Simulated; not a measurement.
The cost of calculations on C7H12O2

C7H12O2 (SMILES CC(=O)C=C(O)C(C)C) has 21 atoms, and is taken here as neutral and with spin multiplicity 3, which need not be its ground state. A run at the PBE0-DH/def2-TZVPP level (447 basis functions) took 32 s, on one NVIDIA H100 GPU and 4 threads of an AMD EPYC 7R13 (Zen 3).

Neighbour distances: C–O 1.25 to 1.31 Å, C–C 1.37 to 1.53 Å, O–H 1.03 Å, C–H 1.08 to 1.09 Å. Single point with forces, run with an electronic-structure code. Settings: def2-SVP (186 functions); unrestricted; no search from other starts; density fitting. B2GP-PLYP (9 frozen orbitals) took 21 s on 4 threads of an AMD EPYC 7R13 (Zen 3). Result: energy −423.42591 hartree.

Another geometry was used too. Neighbour distances: C–O 1.24 to 1.34 Å, C–C 1.36 to 1.56 Å, O–H 0.98 Å, C–H 1.02 to 1.18 Å. The geometry need not be a minimum. Single point with forces, computed with an electronic-structure code. Settings: def2-TZVPP (447 functions); unrestricted; scalar-relativistic. PBE0-DH (9 frozen orbitals) took 32 s on one NVIDIA H100 GPU and 4 threads of an AMD EPYC 7R13 (Zen 3). Result: energy −424.15840 hartree.

The PBE0-DH/def2-TZVPP run was launched with:
    dft run in.yaml --threads 4 --pin off --events-out ev --progress --plain --max-ram 41984MiB --backend cuda --devices 0, --max-vram 37GiB

Times are wall-clock times, each measured once on a host shared with other jobs, which makes it rough. Other jobs may have used the GPU too. The program was a development build of December 2026, and later builds may differ in speed. Unless noted, its times include a search for a lower state from other starts. Results belong to these settings; their convergence is not shown here.
